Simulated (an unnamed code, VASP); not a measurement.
# TiSi2 at 6 levels of theory: results, times and hardware

The system is a crystal of composition TiSi2. A run at the B3LYP level (3 atoms, 4×4×6 k mesh) took 43 s in the unnamed code, on 2 threads of an Intel Xeon at 2.5 GHz (Skylake/Cascade Lake).

Cell: 3 atoms, space group P6/mmm, edges of 4.375, 4.375 and 2.561 Å, angles of 90°, 90° and 120°, 14.15 Å³ per atom. Single points with forces and stress, run with the unnamed code. Settings: a 4×4×6 k mesh; no spin polarisation.

| Method | Basis | Gap (eV) | Pressure (GPa) | Wall time | Hardware | Notes |
| --- | --- | --- | --- | --- | --- | --- |
| PBE | all-electron LAPW | none | 1.3 | 3.6 s | 2 threads, AMD EPYC 7R43 (Zen 3) |  |
| r²SCAN | PAW, 500 eV | none | −1.2 | 1.2 s | 2 threads, Arm Neoverse V2 |  |
| B3LYP | PAW, 420 eV | none | 3.3 | 43 s | 2 threads, Intel Xeon at 2.5 GHz (Skylake/Cascade Lake) | also fields on a grid |
| HSE06 | PAW, 420 eV | none | −1.7 | 14 s | 2 threads, Arm Neoverse V1 | also DOS |
| PBE0 | PAW, 420 eV | none | −2.3 | 16 s | 2 threads, Arm Neoverse V1 | also DOS and fields on a grid |

No ratio to PBE is drawn for the higher levels, since the runs differ in hardware and settings.

The cell is the same as above. Single points with forces and stress, run with VASP 6.6.1. Settings: plane waves to 520 eV with PAW (Si, Ti_sv); a 4×4×6 k mesh; no spin polarisation. Hardware for each run: 1 MPI rank on an Intel Xeon Platinum 8259CL (Cascade Lake).

| Method | Gap (eV) | Pressure (GPa) | Largest force (eV/Å) |
| --- | --- | --- | --- |
| PBE | none | 1.3 | 0.000 |
| r²SCAN | none | −0.9 | 0.000 |
| r²SCAN0 | none | −3.5 | 0.036 |

The B3LYP run was launched with `dft run input.yaml --threads 2 --pin off --max-ram 5632MiB --backend cpu --events-out ev --progress --plain --runs-dir out`.

Each time is the wall time of a single run on a host shared with other jobs, which makes it rough. The unnamed code was a development build of December 2026, and later builds may differ in speed. Results belong to these settings; their convergence is not shown here.
